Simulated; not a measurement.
# Timings for GaBSnNH3: HF and r²SCAN

GaBSnNH3 has 7 atoms, and is taken here as neutral and with spin multiplicity 1. A run at the r²SCAN-D4/def2-SVP level (101 basis functions) finished in 1.8 s, on 1 thread of an Intel Xeon 6975P-C (Granite Rapids). Every run below took under ten seconds.

Neighbour distances include: B–Sn 2.29 Å, Ga–N 2.27 Å, B–N 1.29 Å, Sn–H 1.80 Å. No bond of normal length joins GaBSnNH2 and H, which come within 2.13 Å. Single points, run with an electronic-structure code. Each run used 1 thread of an Intel Xeon 6975P-C (Granite Rapids).

| Method | Basis | Energy (hartree) | HOMO–LUMO gap (eV) | Wall time | Notes |
| --- | --- | --- | --- | --- | --- |
| r²SCAN-D4 | def2-SVP (101 functions) | −2220.25907 | 2.85 | 1.8 s | no search from other starts; core potential |
| HF | STO-3G (58 functions) | −7943.89086 | – | 2.9 s |  |

No cost ratio is given, since the runs differ in settings.

The r²SCAN-D4/def2-SVP run was launched with `dft run input.yaml --threads 1 --pin off --max-ram 2610MiB --events-out events.jsonl --progress --plain --runs-dir runs`.

Times are wall-clock times, each measured once on a host shared with other jobs, which makes it rough. The times of the program are those of a development build of December 2026. Unless noted, its times include a search for a lower state from other starts. Results belong to these settings; their convergence is not shown here.
